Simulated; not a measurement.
# How long does r²SCAN take for Si3H3Br?

Si3H3Br has 7 atoms, and is taken here as neutral and with spin multiplicity 1. A run at the r²SCAN-D4/def2-SVP level (101 basis functions) finished in 7.5 s, on 1 thread of an AMD EPYC (Zen 3). Every run below took under ten seconds.

Neighbour distances: Si–Br 2.35 Å, Si–Si 2.30 to 2.32 Å, Si–H 1.50 Å. Single points, computed with an electronic-structure code. Each run used 1 thread of an AMD EPYC (Zen 3).

| Method | Basis | Energy (hartree) | HOMO–LUMO gap (eV) | Wall time | Notes |
| --- | --- | --- | --- | --- | --- |
| r²SCAN-D4 | def2-SVP (101 functions) | −3443.68114 | 1.22 | 7.5 s | no search from other starts |
| HF | STO-3G (48 functions) | −3403.14939 | – | 1.5 s |  |

No ratio is drawn from the two times, since the runs differ in settings.

The r²SCAN-D4/def2-SVP run was launched with `dft run input.yaml --threads 1 --pin off --max-ram 2610MiB --events-out events.jsonl --progress --plain --runs-dir runs`.

Each time is the wall time of a single run on a shared host, where other jobs can slow it. The program was a development build of December 2026, and later builds may differ in speed. Unless noted, its times include a search for a lower state from other starts. The results hold for the settings shown, and need not be converged.
